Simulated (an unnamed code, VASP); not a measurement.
# How long does HSE06 take for Li31F33?

The system is a supercell of composition Li31F33 with a charge of +1 per cell. A run at the HSE06 level (64 atoms, 1×1×1 shifted k mesh) needed 15 s in the unnamed code, on one NVIDIA GB200 GPU and 8 threads of an Arm Neoverse V2.

Cell: 64 atoms, edges of 8.015 Å, angles of 90°, 8.05 Å³ per atom. Single point with forces, populations and analysis of states, computed with the unnamed code. Settings: plane waves to 420 eV with PAW; a 1×1×1 shifted k mesh; spin-polarised; symmetry off; total moment held. HSE06 took 15 s on one NVIDIA GB200 GPU and 8 threads of an Arm Neoverse V2. Result: gap 1.25 eV, largest force 0.308 eV/Å, net moment 1.00 μB.

At one k point in this cell, the results of HSE06 may be off.

Cell: 64 atoms, edges of 8.015 Å, angles of 90°, 8.05 Å³ per atom. Its atoms' positions may differ from those above. Single point with forces, stress and populations, run with VASP 6.6.1. Settings: plane waves to 650 eV with PAW (F, Li_sv); a 1×1×1 shifted k mesh; spin-polarised; symmetry off; PBEsol with 1 MPI rank on an AMD EPYC (Zen 5). Result: largest force 0.019 eV/Å, net moment 2.98 μB.

The HSE06 run was launched with `dft run in.yaml --threads 8 --pin off --max-ram 118750MiB --runs-dir r --events-out ev --progress --plain --backend cuda --devices 0, --max-vram 170GiB`.

Each time is the wall time of a single run on a shared host, where other jobs can slow it. Other jobs may have used the GPU too. The unnamed code was a development build of December 2026, and later builds may differ in speed. With spin, its times can include a search for a lower state. Gaps lie between the cell's highest filled and lowest empty level on the k mesh. The 1×1×1 mesh is coarse, and a denser one would cost more. Some runs may not have reached the lowest state. Results belong to these settings; their convergence is not shown here.
